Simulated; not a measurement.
# How long does CCSD(T) take for C6H2N2S?

C6H2N2S (SMILES N#Cc1cscc1C#N) has 11 atoms, and is taken here as neutral and with spin multiplicity 1. A run at the CCSD(T)/def2-SVP level (140 basis functions) finished in 26 s, on 4 threads of an Arm Neoverse V1.

Neighbour distances: C–S 1.72 Å, C–N 1.16 Å, C–C 1.38 to 1.45 Å, C–H 1.09 Å. Single points, computed with an electronic-structure code. Hardware for each run: 4 threads of an Arm Neoverse V1.

| Method | Basis | Energy (hartree) | Correlation energy (hartree) | Wall time | Notes |
| --- | --- | --- | --- | --- | --- |
| MP2 | def2-TZVPP (318 functions) | −736.35905 | −1.46228 | 9.0 s | 13 frozen orbitals |
| CCSD(T) | def2-SVP (140 functions) | −735.65537 | −1.28367 | 26 s | 13 frozen orbitals |

No ratio is drawn from the two times, since the runs differ in settings.

Another geometry was used too. Neighbour distances: C–S 1.71 Å, C–N 1.15 Å, C–C 1.37 to 1.43 Å, C–H 1.07 Å. Single point, run with an electronic-structure code. Settings: def2-SVP (140 functions); no search from other starts. r²SCAN-D4 took 1.9 s on 4 threads of an Arm Neoverse V1. Result: energy −736.89150 hartree.

The CCSD(T)/def2-SVP run was launched with `dft run input.yaml --threads 4 --pin off --max-ram 7830MiB --events-out events.jsonl --progress --plain --runs-dir runs`.

Times are wall-clock times, each measured once on a shared host, where other jobs can slow it. The program was a development build of December 2026, and later builds may differ in speed. Unless noted, its times include a search for a lower state from other starts. Results belong to these settings; their convergence is not shown here.
